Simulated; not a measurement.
# Timings for Ga2N2: PBE, CCSD(T) and more

Ga2N2 has 4 atoms, and is taken here as neutral and with spin multiplicity 1. A run at the CCSD(T)/def2-TZVPP level (158 basis functions) needed 48 s, on 2 threads of an Arm Neoverse V1, building on an earlier run. Every run below took under a minute.

Neighbour distances: Ga–N 2.18 Å, N–N 1.25 Å. Single points, computed with an electronic-structure code. Settings: no search from other starts; started from an earlier run. Each one ran with 2 threads of an Arm Neoverse V1.

| Method | Basis | Energy (hartree) | Correlation energy (hartree) | HOMO–LUMO gap (eV) | Wall time | Notes |
| --- | --- | --- | --- | --- | --- | --- |
| PBE-D4 | def2-TZVP (158 functions) | −3958.54774 | – | 1.65 | 2.3 s | also forces |
| r²SCAN-D4 | def2-TZVP (158 functions) | −3959.14867 | – | 2.01 | 5.5 s |  |
| CAM-B3LYP-D4 | def2-TZVP (158 functions) | −3959.42310 | – | 5.78 | 4.2 s |  |
| PBE0-D4 | def2-TZVP (158 functions) | −3958.60190 | – | 3.69 | 4.0 s |  |
| r²SCAN0-D4 | def2-TZVP (158 functions) | −3959.06772 | – | 3.92 | 6.0 s |  |
| CCSD(T) | def2-TZVPP (158 functions) | −3956.24042 | −0.83755 | – | 48 s | 20 frozen orbitals |

No ratio to PBE-D4/def2-TZVP is drawn for the higher levels, since the runs differ in settings.

The CCSD(T)/def2-TZVPP run was launched with `dft run in.yaml --threads 2 --pin off --events-out ev --progress --plain --max-ram 4352MiB`.

Each time is the wall time of a single run on a shared host, where other jobs can slow it. The times of the program are those of a development build of December 2026. The results hold for the settings shown, and need not be converged.
